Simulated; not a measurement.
# The cost of calculations on CdSi63C64

The system is a supercell of composition CdSi63C64 with a charge of +1 per cell. A run at the HSE06 level (128 atoms, 1×1×1 shifted k mesh) took 76 s, on one NVIDIA H100 GPU and 4 threads of an AMD EPYC 7R13 (Zen 3), building on an earlier run. Every run below took under five minutes.

Cell: 128 atoms, edges of 12.388 Å, angles of 60°, 10.50 Å³ per atom. Single points with forces, run with an electronic-structure code. Settings: spin-polarised; total moment held. Each one ran with one NVIDIA H100 GPU and 4 threads of an AMD EPYC 7R13 (Zen 3).
- PBE (plane waves to 420 eV with PAW (an earlier set); 1×1×1 shifted mesh; started from an earlier run): 4.8 s; gap 0.21 eV, largest force 0.016 eV/Å, net moment 1.00 μB
- r²SCAN (plane waves to 500 eV with PAW (an earlier set); 2×2×2 shifted mesh): 26 s; gap 0.18 eV, largest force 0.472 eV/Å, net moment 1.00 μB
- HSE06 (plane waves to 420 eV with PAW (an earlier set); 1×1×1 shifted mesh; started from an earlier run; also populations, field gradients and analysis of states): 76 s; largest force 0.315 eV/Å

No ratio to PBE is drawn for r²SCAN or HSE06, since the runs differ in settings. At one k point in this cell, the results of HSE06 may be off.

Times are wall-clock times, each measured once on a shared host, where other jobs can slow it. Other jobs may have used the GPU too. The times of the program are those of a development build of December 2026. With spin, its times can include a search for a lower state. Gaps lie between the cell's highest filled and lowest empty level on the k mesh. The results hold for the settings shown, and need not be converged.
